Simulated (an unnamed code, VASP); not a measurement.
# CaLa2Te4: results and run times by method

The system is a crystal of composition CaLa2Te4. A relaxation of cell and atoms at the r²SCAN+rVV10 level (7 atoms, 4×6×4 k mesh) needed 2.7 min in the unnamed code, on 4 threads of an Arm Neoverse V1.

Starting cell: 7 atoms, space group P2/m, edges of 7.809, 4.549 and 7.614 Å, angles of 90°, 108.8° and 90°, 36.58 Å³ per atom. Relaxation of cell and atoms, computed with the unnamed code. Further output: fields on a grid. Settings: plane waves to 500 eV with PAW; a 4×6×4 k mesh; no spin polarisation. r²SCAN+rVV10 took 2.7 min on 4 threads of an Arm Neoverse V1. Result: relaxed volume 37.67 Å³/atom, gap 1.10 eV.

The cell is the same as at the start above. Single point with forces, stress and fields on a grid, computed with VASP 6.6.1. Settings: plane waves to 500 eV with PAW (Ca_sv, La, Te); a 4×6×4 k mesh; no spin polarisation; PBEsol. Result: gap 0.71 eV, pressure 0.1 GPa, largest force 0.010 eV/Å.

The r²SCAN+rVV10 run was launched with `dft run input.yaml --threads 4 --pin off --max-ram 4608MiB --backend cpu --events-out ev --progress --plain --runs-dir out`.

Times are wall-clock times, each measured once on a shared host, where other jobs can slow it. The unnamed code was a development build of December 2026, and later builds may differ in speed. Gaps are read on the k mesh, which can miss the band edges. Results belong to these settings; their convergence is not shown here.
